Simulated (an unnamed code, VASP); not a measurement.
# How long does HSE06 take for CdCAs2?

The system is a crystal of composition CdCAs2. A run at the HSE06 level (8 atoms, 4×4×4 k mesh) needed 2.3 min in the unnamed code, on one NVIDIA H100 GPU and 2 threads of an AMD EPYC 7R13 (Zen 3).

Cell: 8 atoms, space group I-42d, edges of 6.058 Å, angles of 123.5°, 123.5° and 84.1°, 18.51 Å³ per atom. Single points with forces, stress and bands on a path, computed with the unnamed code. Settings: no spin polarisation.
- PBE (plane waves to 420 eV with PAW; 6×6×6 mesh): 21 s on 2 threads of an AMD EPYC 7R13 (Zen 3); gap 0.20 eV, pressure 2.2 GPa, largest force 0.013 eV/Å
- r²SCAN (plane waves to 500 eV with PAW; 6×6×6 mesh; also fields on a grid): 21 s on 2 threads of an AMD EPYC 7R13 (Zen 3); gap 0.39 eV, pressure 0.0 GPa, largest force 0.003 eV/Å
- HSE06 (plane waves to 420 eV with PAW; 4×4×4 mesh): 2.3 min on one NVIDIA H100 GPU and 2 threads of an AMD EPYC 7R13 (Zen 3); gap 0.69 eV, pressure −1.0 GPa, largest force 0.134 eV/Å
- PBE0 (plane waves to 420 eV with PAW; 4×4×4 mesh): 1.9 min on one NVIDIA H100 GPU and 2 threads of an AMD EPYC 7R13 (Zen 3); gap 1.33 eV, pressure −1.2 GPa, largest force 0.126 eV/Å

No ratio to PBE is drawn for r²SCAN, HSE06 or PBE0, since the runs differ in hardware or settings.

Starting cell: 8 atoms, space group I-42d, edges of 6.015 Å, angles of 123.4°, 123.4° and 84.1°, 18.13 Å³ per atom. Relaxation of cell and atoms, run with VASP 6.6.1. Settings: plane waves to 660 eV with PAW (As, C, Cd); a 6×6×6 k mesh; no spin polarisation. r²SCAN+rVV10 result: relaxed volume 18.33 Å³/atom, gap 0.30 eV.

Each step of the r²SCAN+rVV10 run was launched with `mpirun -np 1 vasp_std > vasp.out`.

Times are wall-clock times, each measured once on a host shared with other jobs, which makes it rough. Other jobs may have used the GPU too. The times of the unnamed code are those of a development build of December 2026. Gaps are read on the k mesh, which can miss the band edges. The results hold for the settings shown, and need not be converged.
